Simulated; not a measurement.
The cost of calculations on GeSiHO

GeSiHO has 4 atoms, and is taken here with a charge of −1 and with spin multiplicity 1. A run at the r²SCAN-D4/def2-SVPD level (93 basis functions) needed 1.2 s, on 2 threads of an Arm Neoverse V2. Every run below took under ten seconds.

Neighbour distances: Ge–Si 2.32 Å, Ge–O 1.99 Å, Si–O 1.65 Å. No bond of normal length joins GeSiO and H, which come within 2.15 Å. Single points, computed with an electronic-structure code. Each one ran with 2 threads of an Arm Neoverse V2.

Method     Basis                     Energy (hartree)  Wall time  Notes
r²SCAN-D4  def2-SVPD (93 functions)  −2441.85309       1.2 s      no search from other starts
HF         STO-3G (33 functions)     −2411.46955       0.12 s

No cost ratio is given, since the runs differ in settings.

The r²SCAN-D4/def2-SVPD run was launched with:
    dft run input.yaml --threads 2 --pin off --max-ram 4350MiB --events-out events.jsonl --progress --plain --runs-dir runs

Each time is the wall time of a single run on a host shared with other jobs, which makes it rough. The program was a development build of December 2026, and later builds may differ in speed. Unless noted, its times include a search for a lower state from other starts. Results belong to these settings; their convergence is not shown here.
